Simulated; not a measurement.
# Timings for C2H5LiO: PBE, CCSD(T) and more

C2H5LiO (SMILES [Li][CH2]OC) has 9 atoms, and is taken here as neutral and with spin multiplicity 1. A run at the CCSD(T)/def2-TZVPP level (182 basis functions) took 39 s, on 2 threads of an Arm Neoverse V2. Every run below took under a minute.

Neighbour distances: C–O 1.38 to 1.45 Å, Li–C 2.00 Å, C–H 1.10 to 1.11 Å. Single points, run with an electronic-structure code. Settings: def2-TZVPP (182 functions). Each one ran with 2 threads of an Arm Neoverse V2.

| Method | Energy (hartree) | Correlation energy (hartree) | HOMO–LUMO gap (eV) | Wall time | Notes |
| --- | --- | --- | --- | --- | --- |
| PBE-D4 | −161.75234 | – | – | 1.9 s |  |
| r²SCAN-D4 | −161.86768 | – | – | 3.3 s |  |
| B3LYP-D4 | −161.98453 | – | – | 2.2 s |  |
| PBE0-D4 | −161.76519 | – | 3.81 | 2.1 s |  |
| ωB97M-V | −161.88360 | – | – | 7.5 s |  |
| CCSD(T) | −161.63959 | −0.69391 | – | 39 s | 3 frozen orbitals |

On like hardware and at like settings, r²SCAN-D4 took about 1.8 times as long as PBE-D4, ωB97M-V about 4.1 times and CCSD(T) about 21 times.

The CCSD(T) run was launched with `dft run in.yaml --threads 2 --pin off --events-out ev --progress --plain --max-ram 4352MiB`.

Each time is the wall time of a single run on a shared host, where other jobs can slow it. The times of the program are those of a development build of December 2026. Unless noted, its times include a search for a lower state from other starts. Results belong to these settings; their convergence is not shown here.
